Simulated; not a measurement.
# NaZnSO4F: results and run times by method

The system is a crystal of composition NaZnSO4F. A run at the r²SCAN level (16 atoms, 5×5×4 k mesh) took 52 s, on 1 thread of an Intel Xeon Platinum 8488C (Sapphire Rapids). Every run below took under a minute.

Cell: 16 atoms, space group C2/c, edges of 5.524, 5.524 and 7.246 Å, angles of 104.4°, 104.4° and 103.7°, 12.29 Å³ per atom. Single points with forces, stress, populations and field gradients, computed with an electronic-structure code. Settings: a 5×5×4 k mesh; no spin polarisation. Each run used 1 thread of an Intel Xeon Platinum 8488C (Sapphire Rapids).
- PBE (plane waves to 420 eV with PAW): 25 s; gap 4.23 eV, pressure 0.5 GPa, largest force 0.227 eV/Å
- r²SCAN (plane waves to 500 eV with PAW): 52 s; gap 4.93 eV, pressure −5.1 GPa, largest force 0.418 eV/Å

No cost ratio is given, since the runs differ in settings.

The r²SCAN run was launched with `dft run input.yaml --threads 1 --pin off --max-ram 2560MiB --backend cpu --events-out ev --progress --plain --runs-dir out`.

Each time is the wall time of a single run on a host shared with other jobs, which makes it rough. The program was a development build of December 2026, and later builds may differ in speed. Gaps are read on the k mesh, which can miss the band edges. The results hold for the settings shown, and need not be converged.
